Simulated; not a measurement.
# Sn2Si2H3F: results and run times by method

Sn2Si2H3F has 8 atoms, and is taken here as neutral and with spin multiplicity 1. A run at the r²SCAN-D4/def2-SVP level (117 basis functions) needed 5.4 s, on 2 threads of an Intel Xeon Platinum 8259CL (Cascade Lake). Every run below took under a minute.

Neighbour distances: Sn–Si 2.53 to 2.95 Å, Si–Si 2.31 Å, Si–F 1.69 Å. No bond of normal length joins Sn2Si2F, H, H and H, which come within 2.17 Å. Single points, computed with an electronic-structure code. Hardware for each run: 2 threads of an Intel Xeon Platinum 8259CL (Cascade Lake).

| Method | Basis | Energy (hartree) | HOMO–LUMO gap (eV) | Wall time | Notes |
| --- | --- | --- | --- | --- | --- |
| r²SCAN-D4 | def2-SVP (117 functions) | −1108.85792 | 0.01 | 5.4 s | no search from other starts; core potential |
| HF | STO-3G (80 functions) | −12597.08460 | – | 14 s |  |

No cost ratio is given, since the runs differ in settings.

The r²SCAN-D4/def2-SVP run was launched with `dft run input.yaml --threads 2 --pin off --max-ram 4350MiB --events-out events.jsonl --progress --plain --runs-dir runs`.

Each time is the wall time of a single run on a host shared with other jobs, which makes it rough. The program was a development build of December 2026, and later builds may differ in speed. Unless noted, its times include a search for a lower state from other starts. Results belong to these settings; their convergence is not shown here.
